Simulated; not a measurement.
# How long does B3LYP take for SnH6SO?

SnH6SO has 9 atoms, and is taken here as neutral and with spin multiplicity 1. A geometry optimisation at the B3LYP/def2-SVP level (88 basis functions) needed 31 s, on 2 threads of an Intel Xeon Platinum 8488C (Sapphire Rapids).

Neighbour distances at the start: Sn–S 2.45 Å, Sn–H 1.71 to 1.72 Å, S–H 1.35 Å, O–H 0.97 Å. No bond of normal length joins SnH4S and H2O, which come within 2.52 Å. Geometry optimisation, computed with an electronic-structure code. Settings: def2-SVP (88 functions); core potential. B3LYP took 31 s on 2 threads of an Intel Xeon Platinum 8488C (Sapphire Rapids). Result: energy −691.22197 hartree, dipole 0.69 D.

Neighbour distances at the start: Sn–S 2.45 Å, Sn–H 1.72 to 1.73 Å, S–H 1.36 Å, O–H 0.98 to 0.99 Å. No bond of normal length joins SnH4S and H2O, which come within 2.07 Å. Geometry optimisation, run with an electronic-structure code. Settings: def2-SVP (88 functions); core potential. PBE took 34 s on 2 threads of an Arm Neoverse V2. Result: energy −690.85741 hartree, dipole 2.21 D.

The B3LYP run was launched with `dft run input.yaml --threads 2 --pin off --max-ram 3072MiB --backend cpu --events-out ev --progress --plain --runs-dir out`.

Times are wall-clock times, each measured once on a host shared with other jobs, which makes it rough. The times of the program are those of a development build of December 2026. Unless noted, its times include a search for a lower state from other starts. Results belong to these settings; their convergence is not shown here.
